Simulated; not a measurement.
# What PBE and PBE0 cost for Mg10H6O13

Mg10H6O13 has 29 atoms, and is taken here with a charge of −1 and with spin multiplicity 2. A run at the PBE0-D4/def2-TZVP level (759 basis functions) took 8.5 s, on one NVIDIA H100 GPU and 2 threads of an AMD EPYC 7R13 (Zen 3), building on an earlier run.

Neighbour distances: Mg–Mg 2.67 to 3.49 Å, Mg–O 1.90 to 2.30 Å, O–H 0.97 to 0.98 Å. Single points, computed with an electronic-structure code. Settings: def2-TZVP (759 functions); unrestricted; no search from other starts; density fitting; started from an earlier run. Hardware for each run: one NVIDIA H100 GPU and 2 threads of an AMD EPYC 7R13 (Zen 3).
- PBE-D4: 6.0 s; energy −2981.99600 hartree
- PBE0-D4: 8.5 s; energy −2982.13800 hartree

No ratio is drawn from the two times, because of a start from an earlier run. The highest filled level lies above zero in at least one run, where the extra charge is then held only by the finite basis.

The PBE0-D4 run was launched with `dft run in.yaml --threads 2 --pin off --events-out ev --progress --plain --max-ram 22528MiB --backend cuda --devices 0, --max-vram 18GiB`.

Each time is the wall time of a single run on a shared host, where other jobs can slow it. Other jobs may have used the GPU too. The times of the program are those of a development build of December 2026. Results belong to these settings; their convergence is not shown here.
